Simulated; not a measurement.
How long does MP2 take for FeH8O4F2?

FeH8O4F2 has 15 atoms, and is taken here with a charge of +1 and with spin multiplicity 2. A run at the MP2/def2-TZVP level (279 basis functions) took 64 s, on 4 threads of an Intel Xeon Platinum 8259CL (Cascade Lake), building on an earlier run.

Neighbour distances: Fe–F 1.77 Å, Fe–O 1.97 to 2.02 Å, O–H 0.98 to 0.99 Å. Single points, run with an electronic-structure code. Settings: def2-TZVP (279 functions); unrestricted; no search from other starts; started from an earlier run. Each one ran with 4 threads of an Intel Xeon Platinum 8259CL (Cascade Lake).

Method     Energy (hartree)  Correlation energy (hartree)  Wall time  Notes
BLYP-D4    −1769.25296       –                             24 s
PBE-D4     −1768.49914       –                             17 s
r²SCAN-D4  −1768.99648       –                             45 s
HF         −1765.46333       –                             52 s
HSE06-D4   −1768.44822       –                             61 s
LC-ωPBE    −1768.75158       –                             53 s
PBE0-D4    −1768.47733       –                             63 s
MP2        −1767.42876       −1.96543                      64 s       11 frozen orbitals

No ratio to PBE-D4 is drawn for the higher levels, because of a start from an earlier run. ⟨S²⟩ of the unrestricted determinant reaches 1.75, against 0.75 for a pure spin state.

The MP2 run was launched with:
    dft run in.yaml --threads 4 --pin off --events-out ev --progress --plain --max-ram 8704MiB

Times are wall-clock times, each measured once on a shared host, where other jobs can slow it. The times of the program are those of a development build of December 2026. Results belong to these settings; their convergence is not shown here.
